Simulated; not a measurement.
# Timings for Si2H4O: HSE06 and PBE0

Si2H4O has 7 atoms, and is taken here with a charge of −1 and with spin multiplicity 2. A run at the PBE0/def2-TZVPD level (162 basis functions) needed 6.0 s, on 1 thread of an Arm Neoverse V1. Every run below took under ten seconds.

Neighbour distances: Si–O 1.67 Å, Si–H 1.49 to 1.56 Å. Single point, run with an electronic-structure code. Settings: def2-TZVPD (162 functions); unrestricted; no search from other starts. PBE0 took 6.0 s on 1 thread of an Arm Neoverse V1. Result: energy −656.37101 hartree.

Another geometry was used too. Neighbour distances: Si–O 1.65 Å, Si–H 1.48 to 1.55 Å. Single point with forces, computed with an electronic-structure code. Settings: def2-mTZVPP (98 functions); restricted open-shell. HSE06-D4 took 4.0 s on 2 threads of an Arm Neoverse V1. Result: energy −656.33452 hartree.

The PBE0/def2-TZVPD run was launched with `dft run input.yaml --threads 1 --pin off --max-ram 2610MiB --events-out events.jsonl --progress --plain --runs-dir runs`.

Times are wall-clock times, each measured once on a host shared with other jobs, which makes it rough. The times of the program are those of a development build of December 2026. Unless noted, its times include a search for a lower state from other starts. Results belong to these settings; their convergence is not shown here.
